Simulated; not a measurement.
# CH6BClN2: results and run times by method

CH6BClN2 has 11 atoms, and is taken here as neutral and with spin multiplicity 1. A run at the CCSD(T)/def2-TZVPP level (250 basis functions) finished in 2.8 min, on 4 threads of an Intel Xeon at 2.5 GHz. Every run below took under five minutes.

Neighbour distances include: B–Cl 1.80 Å, C–N 1.44 Å, B–N 1.39 to 1.46 Å, N–H 1.01 Å. The geometry need not be a minimum. Single points, computed with an electronic-structure code. Each one ran with 4 threads of an Intel Xeon at 2.5 GHz.

| Method | Basis | Energy (hartree) | Correlation energy (hartree) | HOMO–LUMO gap (eV) | Wall time | Notes |
| --- | --- | --- | --- | --- | --- | --- |
| LDA | def2-TZVPP (250 functions) | −633.42169 | – | – | 2.5 s |  |
| PBE-D4 | def2-TZVPP (250 functions) | −636.05770 | – | – | 3.5 s |  |
| B97M-V | def2-TZVPP (250 functions) | −636.34504 | – | – | 11 s |  |
| r²SCAN-D4 | def2-TZVPP (250 functions) | −636.33850 | – | – | 6.0 s |  |
| HF | STO-3G (35 functions) | −627.44799 | – | – | 0.30 s |  |
| B3LYP-D4 | def2-TZVPP (250 functions) | −636.50799 | – | – | 4.4 s |  |
| PBE0-D4 | def2-TZVPP (250 functions) | −636.11466 | – | 8.09 | 4.7 s |  |
| ωB97M-V | def2-TZVPP (250 functions) | −636.37134 | – | – | 12 s |  |
| PBE-QIDH | def2-TZVPP (250 functions) | −636.00166 | – | – | 9.5 s | 9 frozen orbitals |
| MP2 | def2-QZVPP (478 functions) | −635.62058 | −0.95616 | – | 41 s | 9 frozen orbitals |
| RPA@PBE | def2-TZVPP (250 functions) | −636.03852 | −1.44581 | – | 11 s | 9 frozen orbitals |
| CCSD(T) | def2-TZVPP (250 functions) | −635.61396 | −0.97055 | – | 2.8 min | 9 frozen orbitals |

With matching settings and hardware, PBE-QIDH/def2-TZVPP took about 2.7 times as long as PBE-D4/def2-TZVPP, RPA@PBE/def2-TZVPP about 3.0 times and CCSD(T)/def2-TZVPP about 47 times. No ratio to PBE-D4/def2-TZVPP is drawn for MP2/def2-QZVPP, since the runs differ in settings.

The CCSD(T)/def2-TZVPP run was launched with `dft run in.yaml --threads 4 --pin off --events-out ev --progress --plain --max-ram 9574MiB`.

Times are wall-clock times, each measured once on a host shared with other jobs, which makes it rough. The times of the program are those of a development build of December 2026. Unless noted, its times include a search for a lower state from other starts. The results hold for the settings shown, and need not be converged.
